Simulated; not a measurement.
# CH3OSe: results and run times by method

CH3OSe has 6 atoms, and is taken here as neutral and with spin multiplicity 2. A run at the r²SCAN-D4/def2-SVP level (75 basis functions) needed 4.8 s, on 1 thread of an Arm Neoverse V2. Every run below took under ten seconds.

Neighbour distances: C–O 1.20 Å, Se–H 1.44 Å, C–H 1.10 Å. No bond of normal length joins CH2O and HSe, which come within 2.56 Å. Single points, computed with an electronic-structure code. Settings: unrestricted. Hardware for each run: 1 thread of an Arm Neoverse V2.
- r²SCAN-D4 (def2-SVP, 75 functions; no search from other starts): 4.8 s; energy −2516.16093 hartree
- HF (STO-3G, 31 functions): 1.2 s; energy −2486.45403 hartree

No ratio is drawn from the two times, since the runs differ in settings. ⟨S²⟩ of the unrestricted determinant reaches 1.00, against 0.75 for a pure spin state.

The r²SCAN-D4/def2-SVP run was launched with `dft run input.yaml --threads 1 --pin off --max-ram 2610MiB --events-out events.jsonl --progress --plain --runs-dir runs`.

Times are wall-clock times, each measured once on a host shared with other jobs, which makes it rough. The program was a development build of December 2026, and later builds may differ in speed. Unless noted, its times include a search for a lower state from other starts. Results belong to these settings; their convergence is not shown here.
